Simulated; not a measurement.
What PBE and r²SCAN cost for Sn3P4

The system is a crystal of composition Sn3P4. A run at the r²SCAN level (7 atoms, 10×10×10 k mesh) needed 1.9 min, on 1 thread of an Intel Xeon at 2.7 GHz. Every run below took under five minutes.

Starting cell: 7 atoms, space group I-42m, edges of 6.601 Å, angles of 131.8°, 131.8° and 70.5°, 22.37 Å³ per atom. Relaxation of cell and atoms, run with an electronic-structure code. Settings: plane waves to 420 eV with PAW; a 4×4×4 k mesh; no spin polarisation. PBE took 44 s on 1 thread of an Intel Xeon at 2.7 GHz. Result: relaxed volume 25.42 Å³/atom, gap 0.39 eV.

Another cell: 7 atoms, space group I-42m, edges of 6.932 Å, angles of 131.9°, 131.9° and 70.4°, 25.84 Å³ per atom. Single point with forces and stress, run with an electronic-structure code. Settings: plane waves to 500 eV with PAW; a 10×10×10 k mesh; no spin polarisation. r²SCAN took 1.9 min on 1 thread of an Intel Xeon at 2.7 GHz. Result: gap 0.72 eV, pressure −1.7 GPa, largest force 0.284 eV/Å.

The r²SCAN run was launched with:
    dft run input.yaml --threads 1 --pin off --max-ram 2560MiB --backend cpu --events-out ev --progress --plain --runs-dir out

Each time is the wall time of a single run on a shared host, where other jobs can slow it. The program was a development build of December 2026, and later builds may differ in speed. Gaps are read on the k mesh, which can miss the band edges. The results hold for the settings shown, and need not be converged.
